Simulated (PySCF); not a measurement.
# C8H7ClGe at 2 levels of theory: results, times and hardware

C8H7ClGe (SMILES [Cl][GeH2][CH]=C1c2ccccc21) has 17 atoms, and is taken here as neutral and with spin multiplicity 1. A run at the PBE0/def2-SVP level (197 basis functions) needed 15 s in PySCF, on 1 thread of an Intel Xeon Platinum 8581C (Emerald Rapids). Every run below took under a minute.

Neighbour distances include: Ge–Cl 2.10 Å, Ge–C 1.95 Å, C–C 1.32 to 1.44 Å, Ge–H 1.52 Å. NMR calculation, computed with PySCF 2.14.0 (with in-house routines). Settings: pcSseg-1 (236 functions); density fitting; continuum solvent, tetrahydrofuran. WP04 took 47 s on 1 thread of an Intel Xeon Platinum 8581C (Emerald Rapids). Result: mean C shielding 47.9 ppm, mean H shielding 25.42 ppm, HOMO–LUMO gap 4.06 eV.

The geometry is the same as above. Single point, run with PySCF 2.14.0 (with in-house routines). Settings: def2-SVP (197 functions); density fitting; continuum solvent, tetrahydrofuran. PBE0 took 15 s on 1 thread of an Intel Xeon Platinum 8581C (Emerald Rapids). Result: energy −2844.79087 hartree, HOMO–LUMO gap 4.92 eV, dipole 5.21 D.

Times are wall-clock times, each measured once on a host shared with other jobs, which makes it rough. The results hold for the settings shown, and need not be converged.
